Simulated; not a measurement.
The cost of calculations on InBGeH3Cl

InBGeH3Cl has 7 atoms, and is taken here as neutral and with spin multiplicity 1. A run at the CCSD(T)/def2-SVP level (105 basis functions) needed 12 s, on 2 threads of an Arm Neoverse V1.

Neighbour distances: In–Cl 2.91 Å, Ge–Cl 2.38 Å, B–Ge 2.10 Å, B–H 1.22 to 1.25 Å. Single points, computed with an electronic-structure code. Settings: core potential. Hardware for each run: 2 threads of an Arm Neoverse V1.

Method   Basis                       Energy (hartree)  Correlation energy (hartree)  HOMO–LUMO gap (eV)  Dipole (D)  Wall time  Notes
PBE0     def2-TZVPD (220 functions)  −2753.60807       –                             2.96                2.87        12 s       also forces
MP2      def2-TZVPP (213 functions)  −2751.38512       −0.82210                      –                   –           9.6 s      19 frozen orbitals
CCSD(T)  def2-SVP (105 functions)    −2750.68760       −0.57660                      –                   –           12 s       19 frozen orbitals

No ratio to PBE0/def2-TZVPD is drawn for MP2/def2-TZVPP or CCSD(T)/def2-SVP, since the runs differ in settings.

Another geometry was used too. Neighbour distances: In–Cl 2.64 Å, Ge–Cl 2.36 Å, B–Ge 2.10 Å, B–H 1.19 to 1.24 Å. Single point, run with an electronic-structure code. Settings: def2-SVP (105 functions); no search from other starts; core potential. r²SCAN-D4 took 2.3 s on 2 threads of an Arm Neoverse V1. Result: energy −2753.61685 hartree.

The CCSD(T)/def2-SVP run was launched with:
    dft run input.yaml --threads 2 --pin off --max-ram 4350MiB --events-out events.jsonl --progress --plain --runs-dir runs

Each time is the wall time of a single run on a shared host, where other jobs can slow it. The program was a development build of December 2026, and later builds may differ in speed. Unless noted, its times include a search for a lower state from other starts. Results belong to these settings; their convergence is not shown here.
